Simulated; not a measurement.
# How long does CCSD(T) take for C2H12N2Si2?

C2H12N2Si2 has 18 atoms, and is taken here as neutral and with spin multiplicity 1. A run at the CCSD(T)/def2-TZVPP level (376 basis functions) needed 38 s, on one NVIDIA H100 GPU and 2 threads of an AMD EPYC 7R13 (Zen 3).

Neighbour distances include: Si–Si 2.37 Å, Si–N 1.59 to 2.00 Å, C–N 1.42 to 1.47 Å, Si–H 1.49 to 1.50 Å. Single points, computed with an electronic-structure code.

| Method | Basis | Energy (hartree) | Correlation energy (hartree) | HOMO–LUMO gap (eV) | Wall time | Hardware | Notes |
| --- | --- | --- | --- | --- | --- | --- | --- |
| LDA | def2-TZVPP (376 functions) | −767.96625 | – | – | 12 s | 1 × NVIDIA H100 + 2 threads, AMD EPYC 7R13 (Zen 3) |  |
| PBE-D4 | def2-TZVPP (376 functions) | −771.44387 | – | – | 11 s | 1 × NVIDIA H100 + 2 threads, AMD EPYC 7R13 (Zen 3) |  |
| B97M-V | def2-TZVPP (376 functions) | −771.81958 | – | – | 17 s | 1 × NVIDIA H100 + 2 threads, AMD EPYC 7R13 (Zen 3) |  |
| r²SCAN-D4 | def2-TZVPP (376 functions) | −771.81967 | – | – | 12 s | 1 × NVIDIA H100 + 2 threads, AMD EPYC 7R13 (Zen 3) |  |
| HF | STO-3G (50 functions) | −760.37262 | – | – | 0.56 s | 2 threads, AMD EPYC 7R13 (Zen 3) |  |
| B3LYP-D4 | def2-TZVPP (376 functions) | −772.06196 | – | – | 13 s | 1 × NVIDIA H100 + 2 threads, AMD EPYC 7R13 (Zen 3) |  |
| PBE0-D4 | def2-TZVPP (376 functions) | −771.52093 | – | 4.93 | 13 s | 1 × NVIDIA H100 + 2 threads, AMD EPYC 7R13 (Zen 3) |  |
| ωB97M-V | def2-TZVPP (376 functions) | −771.83309 | – | – | 19 s | 1 × NVIDIA H100 + 2 threads, AMD EPYC 7R13 (Zen 3) |  |
| B2PLYP | def2-TZVPP (376 functions) | −771.57090 | – | – | 16 s | 1 × NVIDIA H100 + 2 threads, AMD EPYC 7R13 (Zen 3) | 14 frozen orbitals |
| MP2 | def2-QZVPP (728 functions) | −770.68038 | −1.11400 | – | 15 s | 1 × NVIDIA H100 + 2 threads, AMD EPYC 7R13 (Zen 3) | 14 frozen orbitals |
| RPA@PBE | def2-TZVPP (376 functions) | −771.25235 | −1.79410 | – | 20 s | 1 × NVIDIA H100 + 2 threads, AMD EPYC 7R13 (Zen 3) | 14 frozen orbitals |
| CCSD(T) | def2-TZVPP (376 functions) | −770.69699 | −1.15843 | – | 38 s | 1 × NVIDIA H100 + 2 threads, AMD EPYC 7R13 (Zen 3) | 14 frozen orbitals |

No ratio to PBE-D4/def2-TZVPP is drawn for the higher levels, because of different settings or a GPU on a shared host. A busy host probably lengthened several of these runs.

The CCSD(T)/def2-TZVPP run was launched with `dft run in.yaml --threads 2 --pin off --events-out ev --progress --plain --max-ram 32768MiB --backend cuda --devices 0, --max-vram 18GiB`.

Each time is the wall time of a single run on a host shared with other jobs, which makes it rough. Other jobs may have used the GPU too. The program was a development build of December 2026, and later builds may differ in speed. Unless noted, its times include a search for a lower state from other starts. The results hold for the settings shown, and need not be converged.
